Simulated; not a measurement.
# How long does HSE06 take for Mo23AlHS48?

The system is a supercell of composition Mo23AlHS48. A run at the HSE06 level (73 atoms, 1×1×1 shifted k mesh) took 80 s, on one NVIDIA H100 GPU and 4 threads of an AMD EPYC 7R13 (Zen 3), building on an earlier run. Every run below took under five minutes.

Cell: 73 atoms, edges of 10.816, 10.816 and 12.083 Å, angles of 90°, 90° and 120°, 16.77 Å³ per atom. Single points with forces, run with an electronic-structure code. Settings: spin-polarised; total moment held. Hardware for each run: one NVIDIA H100 GPU and 4 threads of an AMD EPYC 7R13 (Zen 3).

| Method | Basis | k mesh | Gap (eV) | Largest force (eV/Å) | Net moment (μB) | Wall time | Notes |
| --- | --- | --- | --- | --- | --- | --- | --- |
| PBE | PAW (an earlier set), 420 eV | 2×2×2 shifted | 0.09 | 0.131 | 2.00 | 32 s | started from an earlier run; also populations, field gradients and analysis of states |
| r²SCAN | PAW (an earlier set), 500 eV | 1×1×1 shifted | 0.39 | 0.385 | 2.00 | 13 s |  |
| HSE06 | PAW (an earlier set), 420 eV | 1×1×1 shifted | – | 0.600 | – | 80 s | started from an earlier run; also populations, field gradients and analysis of states |

No ratio to PBE is drawn for r²SCAN or HSE06, since the runs differ in settings. At one k point in this cell, the results of HSE06 may be off.

Each time is the wall time of a single run on a shared host, where other jobs can slow it. Other jobs may have used the GPU too. The times of the program are those of a development build of December 2026. With spin, its times can include a search for a lower state. Gaps lie between the cell's highest filled and lowest empty level on the k mesh. The results hold for the settings shown, and need not be converged.
